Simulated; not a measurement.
# How long does CCSD(T) take for C2H4Li?

C2H4Li (SMILES [LiH-][CH]=C) has 7 atoms, and is taken here with a charge of −1 and with spin multiplicity 1. A run at the CCSD(T)/def2-TZVPPD level (164 basis functions) finished in 17 s, on 2 threads of an Arm Neoverse V1.

Neighbour distances: C–C 1.36 Å, Li–C 2.07 Å, C–H 1.11 to 1.12 Å, Li–H 1.73 Å. Single points, run with an electronic-structure code. Hardware for each run: 2 threads of an Arm Neoverse V1.

| Method | Basis | Energy (hartree) | Correlation energy (hartree) | HOMO–LUMO gap (eV) | Wall time | Notes |
| --- | --- | --- | --- | --- | --- | --- |
| PBE0 | def2-TZVPD (127 functions) | −85.99261 | – | 4.42 | 1.5 s | also forces |
| CCSD(T) | def2-TZVPPD (164 functions) | −85.92726 | −0.45547 | – | 17 s | 2 frozen orbitals |

No cost ratio is given, since the runs differ in settings.

The CCSD(T)/def2-TZVPPD run was launched with `dft run input.yaml --threads 2 --pin off --max-ram 4350MiB --events-out events.jsonl --progress --plain --runs-dir runs`.

Times are wall-clock times, each measured once on a shared host, where other jobs can slow it. The program was a development build of December 2026, and later builds may differ in speed. Unless noted, its times include a search for a lower state from other starts. Results belong to these settings; their convergence is not shown here.
